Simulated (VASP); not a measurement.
GaC17H24: results and run times by method

The system is a wire of composition GaC17H24. A run at the HSE06 level (42 atoms, 1×1×1 k mesh) finished in 18 min in VASP, with 4 MPI ranks on an Intel Xeon 6975P-C (Granite Rapids).

Cell: 42 atoms, edges of 16.200, 16.200 and 7.539 Å, angles of 90°. Single points with forces, stress and populations, run with VASP 6.6.1. Settings: plane waves to 520 eV with PAW (C, Ga_d, H); spin-polarised.

Method  k mesh  Gap (eV)  Largest force (eV/Å)  Net moment (μB)  Wall time  Hardware                                          Notes
PBEsol  1×1×2   none      0.040                 0.00             26 min     1 MPI rank, AMD EPYC (Zen 5)
HSE06   1×1×1   2.03      0.421                 1.00             18 min     4 MPI ranks, Intel Xeon 6975P-C (Granite Rapids)  PRECFOCK = Fast

No cost ratio is given, since the runs differ in hardware and settings. The time of HSE06 includes a first step with PBE, which took 2.5 min. A busy host probably lengthened the run of HSE06.

Each step of the HSE06 run was launched with:
    mpirun -np 4 vasp_gam > vasp.out

Each time is the wall time of a single run on a shared host, where other jobs can slow it. Gaps lie between the cell's highest filled and lowest empty level on the k mesh. The 1×1×1 mesh is coarse, and a denser one would cost more. The results hold for the settings shown, and need not be converged.
